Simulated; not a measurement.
# Timings for C2H4BrCu: PBE, PBE0 and more

C2H4BrCu has 8 atoms, and is taken here with a charge of +1 and with spin multiplicity 2. A run at the PBE0-D4/def2-TZVP level (179 basis functions) took 16 s, on 4 threads of an Arm Neoverse V1, building on an earlier run.

Neighbour distances: Cu–Br 2.22 Å, Cu–C 2.06 Å, C–C 1.37 Å, C–H 1.10 Å. Single points, run with an electronic-structure code. Settings: def2-TZVP (179 functions); unrestricted; no search from other starts; started from an earlier run. Each run used 4 threads of an Arm Neoverse V1.

| Method | Energy (hartree) | Wall time |
| --- | --- | --- |
| PBE-D4 | −4292.32566 | 4.8 s |
| r²SCAN-D4 | −4292.98420 | 13 s |
| PBE0-D4 | −4292.41320 | 16 s |

No ratio to PBE-D4 is drawn for r²SCAN-D4 or PBE0-D4, because of a start from an earlier run.

The PBE0-D4 run was launched with `dft run in.yaml --threads 4 --pin off --events-out ev --progress --plain --max-ram 3916MiB`.

Times are wall-clock times, each measured once on a shared host, where other jobs can slow it. The program was a development build of December 2026, and later builds may differ in speed. Results belong to these settings; their convergence is not shown here.
